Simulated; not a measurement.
C9H17NZr at 11 levels of theory: results, times and hardware

C9H17NZr has 28 atoms, and is taken here as neutral and with spin multiplicity 1. A run at the CCSD(T)/def2-TZVPP level (604 basis functions) finished in 87 s, on one NVIDIA H100 GPU and 11 threads of an AMD EPYC 7R13 (Zen 3). Every run below took under five minutes.

Neighbour distances include: Zr–N 2.04 Å, Zr–C 2.25 to 3.07 Å, C–N 1.44 Å, C–C 1.41 Å. Single points, computed with an electronic-structure code. Settings: core potential. Each run used one NVIDIA H100 GPU and 11 threads of an AMD EPYC 7R13 (Zen 3).

Method     Basis                       Energy (hartree)  Correlation energy (hartree)  HOMO–LUMO gap (eV)  Dipole (D)  Wall time  Notes
LDA        def2-TZVPP (604 functions)  −451.33290        –                             3.42                –           6.0 s
revPBE-D4  def2-TZVPP (604 functions)  −455.18936        –                             3.56                –           6.5 s
B97M-V     def2-TZVPP (604 functions)  −455.23064        –                             3.99                –           4.5 s
r²SCAN-D4  def2-TZVPP (604 functions)  −454.99249        –                             3.90                1.61        5.5 s      also forces
HSE06-D4   def2-TZVPP (604 functions)  −454.68785        –                             4.78                –           7.0 s
PBE0-D4    def2-TZVPP (604 functions)  −454.71508        –                             5.55                –           3.7 s
ωB97X-V    def2-TZVPP (604 functions)  −455.05909        –                             9.92                –           5.5 s
PBE-QIDH   def2-TZVPP (604 functions)  −454.58499        –                             –                   –           7.5 s      10 frozen orbitals
MP2        def2-SVPD (370 functions)   −453.23124        −1.80333                      –                   –           5.0 s      10 frozen orbitals; also forces
RPA@PBE    def2-TZVPP (604 functions)  −455.15177        −3.39985                      –                   –           9.0 s      10 frozen orbitals
CCSD(T)    def2-TZVPP (604 functions)  −454.15878        −2.28729                      –                   –           87 s       10 frozen orbitals

No ratio to LDA/def2-TZVPP is drawn for the higher levels, because of different settings or a GPU on a shared host.

The CCSD(T)/def2-TZVPP run was launched with:
    dft run in.yaml --threads 11 --pin off --events-out ev --progress --plain --max-ram 174080MiB --backend cuda --devices 0, --max-vram 75GiB

Each time is the wall time of a single run on a shared host, where other jobs can slow it. The times of the program are those of a development build of December 2026. Unless noted, its times include a search for a lower state from other starts. Results belong to these settings; their convergence is not shown here.
